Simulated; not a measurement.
# The cost of calculations on C5H7BrO

C5H7BrO (SMILES CC1=COCC1Br) has 14 atoms, and is taken here as neutral and with spin multiplicity 1. A run at the r²SCAN-D4/def2-SVP level (151 basis functions) needed 2.6 s, on 4 threads of an Arm Neoverse V1. Every run below took under ten seconds.

Neighbour distances: C–Br 2.02 Å, C–O 1.36 to 1.42 Å, C–C 1.33 to 1.53 Å, C–H 1.07 to 1.10 Å. Single points, run with an electronic-structure code. Each run used 4 threads of an Arm Neoverse V1.

| Method | Basis | Energy (hartree) | Wall time | Notes |
| --- | --- | --- | --- | --- |
| r²SCAN-D4 | def2-SVP (151 functions) | −2843.43038 | 2.6 s | no search from other starts |
| HF | STO-3G (55 functions) | −2809.60515 | 0.26 s |  |

No cost ratio is given, since the runs differ in settings.

The r²SCAN-D4/def2-SVP run was launched with `dft run input.yaml --threads 4 --pin off --max-ram 7830MiB --events-out events.jsonl --progress --plain --runs-dir runs`.

Each time is the wall time of a single run on a shared host, where other jobs can slow it. The program was a development build of December 2026, and later builds may differ in speed. Unless noted, its times include a search for a lower state from other starts. The results hold for the settings shown, and need not be converged.
